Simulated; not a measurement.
The cost of calculations on C3H5F3O

C3H5F3O (SMILES FCCOC(F)F) has 12 atoms, and is taken here as neutral and with spin multiplicity 1. A run at the CCSD(T)/def2-TZVPP level (287 basis functions) took 13 min, on 4 threads of an Arm Neoverse V1.

Neighbour distances: C–F 1.34 to 1.38 Å, C–O 1.36 to 1.42 Å, C–C 1.50 Å, C–H 1.09 to 1.10 Å. Single points, computed with an electronic-structure code. Hardware for each run: 4 threads of an Arm Neoverse V1.

Method      Basis                       Energy (hartree)  Correlation energy (hartree)  HOMO–LUMO gap (eV)  Dipole (D)  Wall time  Notes
LDA         def2-TZVPP (287 functions)  −488.77419        –                             7.75                –           1.8 s
revPBE-D4   def2-TZVPP (287 functions)  −492.14603        –                             7.71                –           2.9 s
B97M-V      def2-TZVPP (287 functions)  −492.15474        –                             8.44                –           14 s
r²SCAN-D4   def2-TZVPP (287 functions)  −492.05962        –                             8.87                3.38        7.0 s      also forces
HF          def2-mTZVP (153 functions)  −489.87033        –                             –                   –           0.75 s
HSE06-D4    def2-TZVPP (287 functions)  −491.76638        –                             9.46                –           4.7 s
PBE0-D4     def2-TZVPP (287 functions)  −491.78870        –                             10.24               –           4.4 s
r²SCANh-D4  def2-TZVPP (287 functions)  −492.03359        –                             9.77                –           7.5 s
PBE-QIDH    def2-TZVPP (287 functions)  −491.71955        –                             –                   –           9.5 s      7 frozen orbitals
MP2         def2-QZVPP (549 functions)  −491.52442        −1.60286                      –                   –           43 s       7 frozen orbitals
RPA@PBE     def2-TZVPP (287 functions)  −492.09487        −2.28086                      –                   –           9.5 s      7 frozen orbitals
CCSD(T)     def2-TZVPP (287 functions)  −491.45753        −1.55750                      –                   –           13 min     7 frozen orbitals

At the same numerical settings on the same kind of machine, PBE-QIDH/def2-TZVPP took about 5.4 times as long as LDA/def2-TZVPP, RPA@PBE/def2-TZVPP about 5.4 times and CCSD(T)/def2-TZVPP about 430 times. No ratio to LDA/def2-TZVPP is drawn for r²SCAN-D4/def2-TZVPP or MP2/def2-QZVPP, since the runs differ in settings.

The CCSD(T)/def2-TZVPP run was launched with:
    dft run in.yaml --threads 4 --pin off --events-out ev --progress --plain --max-ram 11315MiB

Each time is the wall time of a single run on a shared host, where other jobs can slow it. The times of the program are those of a development build of December 2026. Unless noted, its times include a search for a lower state from other starts. Results belong to these settings; their convergence is not shown here.
